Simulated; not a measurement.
# What HF and r²SCAN cost for C6H6N2S

C6H6N2S (SMILES CCC#Cc1ncsn1) has 15 atoms, and is taken here as neutral and with spin multiplicity 1. A run at the r²SCAN-D4/def2-SVP level (160 basis functions) needed 2.6 s, on 4 threads of an Arm Neoverse V1. Every run below took under ten seconds.

Neighbour distances include: N–S 1.62 Å, C–S 1.74 Å, C–N 1.28 to 1.36 Å, C–C 1.20 to 1.53 Å. Single points, run with an electronic-structure code. Hardware for each run: 4 threads of an Arm Neoverse V1.

| Method | Basis | Energy (hartree) | Wall time | Notes |
| --- | --- | --- | --- | --- |
| r²SCAN-D4 | def2-SVP (160 functions) | −739.27068 | 2.6 s | no search from other starts |
| HF | STO-3G (55 functions) | −728.48786 | 0.28 s |  |

No ratio is drawn from the two times, since the runs differ in settings.

The r²SCAN-D4/def2-SVP run was launched with `dft run input.yaml --threads 4 --pin off --max-ram 7830MiB --events-out events.jsonl --progress --plain --runs-dir runs`.

Each time is the wall time of a single run on a shared host, where other jobs can slow it. The times of the program are those of a development build of December 2026. Unless noted, its times include a search for a lower state from other starts. The results hold for the settings shown, and need not be converged.
